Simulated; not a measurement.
# CH4F2HfOSe at 11 levels of theory: results, times and hardware

CH4F2HfOSe (SMILES C[Se][Hf]([OH])([F])[F]) has 10 atoms, and is taken here as neutral and with spin multiplicity 1. A run at the CCSD(T)/def2-TZVPP level (284 basis functions) needed 18 s, on one NVIDIA H100 GPU and 2 threads of an AMD EPYC 7R13 (Zen 3).

Neighbour distances include: Hf–Se 2.57 Å, Hf–F 1.90 to 1.91 Å, Hf–O 1.90 Å, C–Se 1.97 Å. Single points, computed with an electronic-structure code. Settings: core potential. Hardware for each run: one NVIDIA H100 GPU and 2 threads of an AMD EPYC 7R13 (Zen 3).

| Method | Basis | Energy (hartree) | Correlation energy (hartree) | HOMO–LUMO gap (eV) | Dipole (D) | Wall time | Notes |
| --- | --- | --- | --- | --- | --- | --- | --- |
| LDA | def2-TZVPP (284 functions) | −2759.72119 | – | 3.58 | – | 2.2 s |  |
| revPBE-D4 | def2-TZVPP (284 functions) | −2765.20124 | – | 3.74 | – | 2.7 s |  |
| B97M-V | def2-TZVPP (284 functions) | −2764.91219 | – | 4.17 | – | 3.6 s |  |
| r²SCAN-D4 | def2-TZVPP (284 functions) | −2765.31421 | – | 4.14 | 3.34 | 3.3 s | also forces |
| BHLYP-D4 | def2-TZVPP (284 functions) | −2765.19643 | – | 7.55 | – | 2.3 s |  |
| HSE06-D4 | def2-TZVPP (284 functions) | −2764.81399 | – | 4.89 | – | 2.7 s |  |
| PBE0-D4 | def2-TZVPP (284 functions) | −2764.82628 | – | 5.66 | – | 2.3 s |  |
| B2PLYP | def2-TZVPP (284 functions) | −2764.77110 | – | – | – | 4.8 s | 13 frozen orbitals |
| MP2 | def2-QZVPP (518 functions) | −2763.71183 | −1.94482 | – | – | 8.0 s | 13 frozen orbitals |
| RPA@PBE | def2-TZVPP (284 functions) | −2763.88439 | −2.27954 | – | – | 4.3 s | 13 frozen orbitals |
| CCSD(T) | def2-TZVPP (284 functions) | −2763.28105 | −1.57672 | – | – | 18 s | 13 frozen orbitals |

No ratio to LDA/def2-TZVPP is drawn for the higher levels, because of different settings or a GPU on a shared host.

The CCSD(T)/def2-TZVPP run was launched with `dft run in.yaml --threads 2 --pin off --events-out ev --progress --plain --max-ram 22528MiB --backend cuda --devices 0, --max-vram 18GiB`.

Times are wall-clock times, each measured once on a host shared with other jobs, which makes it rough. Other jobs may have used the GPU too. The times of the program are those of a development build of December 2026. Unless noted, its times include a search for a lower state from other starts. Results belong to these settings; their convergence is not shown here.
